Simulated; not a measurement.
# How long does CCSD(T) take for C2CdN2?

C2CdN2 has 5 atoms, and is taken here as neutral and with spin multiplicity 1. A run at the CCSD(T)/def2-TZVPP level (180 basis functions) needed 71 s, on 4 threads of an Arm Neoverse V2, building on an earlier run. Every run below took under five minutes.

Neighbour distances: Cd–C 2.04 Å, C–N 1.17 Å. Single points, computed with an electronic-structure code. Settings: no search from other starts. Each one ran with 4 threads of an Arm Neoverse V2.

| Method | Basis | Energy (hartree) | Correlation energy (hartree) | HOMO–LUMO gap (eV) | Dipole (D) | Wall time | Notes |
| --- | --- | --- | --- | --- | --- | --- | --- |
| PBE-D4 | def2-TZVP (164 functions) | −353.31052 | – | 5.48 | – | 1.0 s | core potential; started from an earlier run |
| revPBE-D4 | def2-TZVP (164 functions) | −353.53811 | – | 5.52 | – | 1.0 s | core potential; started from an earlier run |
| B97M-V | def2-TZVP (164 functions) | −353.49754 | – | 5.91 | – | 3.8 s | core potential; started from an earlier run |
| r²SCAN-D4 | def2-TZVP (164 functions) | −353.47279 | – | 6.10 | 0.04 | 2.3 s | core potential; started from an earlier run; also forces |
| HF | STO-3G (47 functions) | −5593.93050 | – | 15.99 | – | 0.20 s |  |
| B3LYP-D4 | def2-TZVP (164 functions) | −353.58403 | – | 7.16 | – | 1.4 s | core potential; started from an earlier run |
| CAM-B3LYP-D4 | def2-TZVP (164 functions) | −353.40706 | – | 9.95 | – | 1.4 s | core potential; started from an earlier run |
| PBE0-D4 | def2-TZVP (164 functions) | −353.29311 | – | 7.72 | – | 1.2 s | core potential; started from an earlier run |
| MP2 | def2-TZVP (164 functions) | −352.73739 | −1.17622 | – | – | 1.1 s | 4 frozen orbitals; core potential; started from an earlier run |
| RPA@PBE | def2-TZVP (164 functions) | −353.16819 | −1.66652 | – | – | 2.3 s | 4 frozen orbitals; core potential; started from an earlier run |
| CCSD(T) | def2-TZVPP (180 functions) | −352.96110 | −1.39924 | – | – | 71 s | 4 frozen orbitals; core potential; started from an earlier run |

No ratio to PBE-D4/def2-TZVP is drawn for the higher levels, because of different settings or a start from an earlier run.

The CCSD(T)/def2-TZVPP run was launched with `dft run in.yaml --threads 4 --pin off --events-out ev --progress --plain --max-ram 3916MiB`.

Times are wall-clock times, each measured once on a host shared with other jobs, which makes it rough. The times of the program are those of a development build of December 2026. Results belong to these settings; their convergence is not shown here.
